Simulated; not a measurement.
# VBi at 2 levels of theory: results, times and hardware

The system is a crystal of composition VBi. A run at the r²SCAN level (4 atoms, 10×10×5 k mesh) needed 2.1 min, on 2 threads of an Arm Neoverse V1. Every run below took under five minutes.

Cell: 4 atoms, space group R-3m, edges of 4.164, 4.164 and 7.886 Å, angles of 58.1°, 58.1° and 60°, 23.47 Å³ per atom. Single points with forces, stress, populations and fields on a grid, run with an electronic-structure code. Settings: a 10×10×5 k mesh; spin-polarised. Hardware for each run: 2 threads of an Arm Neoverse V1.
- PBE (plane waves to 420 eV with PAW; started from an earlier run; also bands on a path, DOS and Bader charges): 2.3 min; no gap, pressure 0.0 GPa
- r²SCAN (plane waves to 500 eV with PAW): 2.1 min; no gap, pressure 0.3 GPa

No ratio is drawn from the two times, since the runs differ in settings.

Starting cell: 2 atoms, space group Fm-3m, edges of 4.053 Å, angles of 60°, 23.54 Å³ per atom. Relaxation of cell and atoms, computed with an electronic-structure code. Further output: populations. Settings: plane waves to 500 eV with PAW; a 12×12×12 k mesh; spin-polarised. r²SCAN took 3.3 min on 1 thread of an Intel Xeon at 2.5 GHz (Skylake/Cascade Lake). Result: relaxed volume 23.47 Å³/atom, no gap, net moment 2.20 μB.

The r²SCAN (single point) run was launched with `dft run input.yaml --threads 2 --pin off --max-ram 2662MiB --backend cpu --events-out ev --progress --plain --runs-dir out`.

Times are wall-clock times, each measured once on a shared host, where other jobs can slow it. The times of the program are those of a development build of December 2026. With spin, its times can include a search for a lower state. Some runs may not have reached the lowest state. The results hold for the settings shown, and need not be converged.
